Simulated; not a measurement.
# What PBE and r²SCAN cost for Pt3Ge

The system is a crystal of composition Pt3Ge. A relaxation of cell and atoms at the r²SCAN level (4 atoms, 12×12×12 k mesh) took 2.9 min, on 1 thread of an Arm Neoverse N1. Every run below took under five minutes.

Starting cell: 4 atoms, space group Pm-3m, edges of 3.927 Å, angles of 90°, 15.14 Å³ per atom. Relaxations of cell and atoms, computed with an electronic-structure code. Settings: no spin polarisation.

| Method | Basis | k mesh | Relaxed volume (Å³/atom) | Gap (eV) | Wall time | Hardware |
| --- | --- | --- | --- | --- | --- | --- |
| PBE | PAW, 420 eV | 4×4×4 | 15.62 | none | 9.0 s | 1 thread, Arm Neoverse V1 |
| r²SCAN | PAW, 500 eV | 12×12×12 | 15.22 | none | 2.9 min | 1 thread, Arm Neoverse N1 |

No cost ratio is given, since the runs differ in hardware and settings.

The r²SCAN run was launched with `dft run input.yaml --threads 1 --pin off --max-ram 3072MiB --backend cpu --events-out ev --progress --plain --runs-dir out`.

Times are wall-clock times, each measured once on a shared host, where other jobs can slow it. The times of the program are those of a development build of December 2026. Results belong to these settings; their convergence is not shown here.
